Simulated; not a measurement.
# What HF and r²SCAN cost for C3H5FN2Si

C3H5FN2Si (SMILES Fc1c[nH]c([SiH3])n1) has 12 atoms, and is taken here as neutral and with spin multiplicity 1. A run at the r²SCAN-D4/def2-SVP level (127 basis functions) needed 2.6 s, on 2 threads of an Intel Xeon Platinum 8259CL (Cascade Lake).

Neighbour distances include: Si–C 1.87 Å, C–F 1.33 Å, C–N 1.32 to 1.36 Å, C–C 1.37 Å. Single points, computed with an electronic-structure code. Each run used 2 threads of an Intel Xeon Platinum 8259CL (Cascade Lake).
- r²SCAN-D4 (def2-SVP, 127 functions; no search from other starts): 2.6 s; energy −615.62298 hartree, HOMO–LUMO gap 4.96 eV
- HF (STO-3G, 44 functions): 0.44 s; energy −606.23145 hartree

No cost ratio is given, since the runs differ in settings.

The r²SCAN-D4/def2-SVP run was launched with `dft run input.yaml --threads 2 --pin off --max-ram 5220MiB --events-out events.jsonl --progress --plain --runs-dir runs`.

Times are wall-clock times, each measured once on a host shared with other jobs, which makes it rough. The program was a development build of December 2026, and later builds may differ in speed. Unless noted, its times include a search for a lower state from other starts. The results hold for the settings shown, and need not be converged.
